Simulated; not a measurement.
CHSSe at 6 levels of theory: results, times and hardware

CHSSe has 4 atoms, and is taken here as neutral and with spin multiplicity 2. A run at the CCSD(T)/def2-TZVPP level (135 basis functions) took 87 s, on 2 threads of an Arm Neoverse V1. Every run below took under five minutes.

Neighbour distances: C–Se 1.83 Å, C–S 1.57 Å, Se–H 1.47 Å. Single points, run with an electronic-structure code. Settings: def2-TZVPP (135 functions); unrestricted. Hardware for each run: 2 threads of an Arm Neoverse V1.

Method     Energy (hartree)  Correlation energy (hartree)  Wall time  Notes
PBE-D4     −2837.83972       –                             2.8 s
r²SCAN-D4  −2838.35242       –                             8.0 s
B3LYP-D4   −2838.46834       –                             4.8 s
PBE0-D4    −2837.94108       –                             4.3 s
ωB97M-V    −2838.23372       –                             16 s
CCSD(T)    −2836.41342       −0.63104                      87 s       15 frozen orbitals

No ratio to PBE-D4 is drawn for the higher levels, because of different settings or searches for a lower state.

The CCSD(T) run was launched with:
    dft run in.yaml --threads 2 --pin off --events-out ev --progress --plain --max-ram 4352MiB

Times are wall-clock times, each measured once on a host shared with other jobs, which makes it rough. The program was a development build of December 2026, and later builds may differ in speed. Unless noted, its times include a search for a lower state from other starts. The results hold for the settings shown, and need not be converged.
